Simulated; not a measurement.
Y2TeBr2: results and run times by method

The system is a crystal of composition Y2TeBr2. A run at the r²SCAN level (5 atoms, 12×12×4 k mesh) took 38 s, on 1 thread of an Intel Xeon at 2.7 GHz. Every run below took under five minutes.

Cell: 5 atoms, space group P-3m1, edges of 4.207, 4.207 and 10.876 Å, angles of 90°, 90° and 120°, 33.35 Å³ per atom. Single points with forces and stress, computed with an electronic-structure code. Settings: a 12×12×4 k mesh; no spin polarisation. Each one ran with 1 thread of an Intel Xeon at 2.7 GHz.

Method  Basis        Gap (eV)  Pressure (GPa)  Largest force (eV/Å)  Wall time  Notes
PBE     PAW, 420 eV  none      0.0             0.001                 99 s       also bands on a path, DOS, Bader charges, populations and fields on a grid
r²SCAN  PAW, 500 eV  none      −0.4            0.031                 38 s

No cost ratio is given, since the runs differ in settings.

The r²SCAN run was launched with:
    dft run input.yaml --threads 1 --pin off --max-ram 2560MiB --backend cpu --events-out ev --progress --plain --runs-dir out

Times are wall-clock times, each measured once on a shared host, where other jobs can slow it. The program was a development build of December 2026, and later builds may differ in speed. The results hold for the settings shown, and need not be converged.
